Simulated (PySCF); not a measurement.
# What PBE and mPW1PW91 cost for C3H5F5Ge

C3H5F5Ge (SMILES FC(F)(F)C(F)(F)[CH2][GeH3]) has 14 atoms, and is taken here as neutral and with spin multiplicity 1. An NMR calculation at the mPW1PW91/pcSseg-1 level (202 basis functions) took 29 s in PySCF, on 1 thread of an Arm Neoverse V1. Every run below took under a minute.

Neighbour distances include: Ge–C 1.98 Å, C–F 1.33 to 1.36 Å, C–C 1.50 to 1.55 Å, Ge–H 1.49 Å. NMR calculation, computed with PySCF 2.14.0 (with in-house routines). Settings: pcSseg-1 (202 functions); density fitting. mPW1PW91 took 29 s on 1 thread of an Arm Neoverse V1. Result: mean C shielding 95.8 ppm, mean H shielding 28.81 ppm, HOMO–LUMO gap 10.51 eV.

Another geometry was used too. Neighbour distances include: Ge–C 1.97 Å, C–F 1.32 to 1.35 Å, C–C 1.50 to 1.55 Å, Ge–H 1.49 Å. NMR calculation, run with PySCF 2.14.0 (with in-house routines). Settings: pcSseg-1 (202 functions); density fitting; continuum solvent, acetone. PBE took 24 s on 1 thread of an Arm Neoverse V1. Result: mean C shielding 88.6 ppm, mean H shielding 28.51 ppm, HOMO–LUMO gap 8.39 eV.

Each time is the wall time of a single run on a shared host, where other jobs can slow it. Results belong to these settings; their convergence is not shown here.
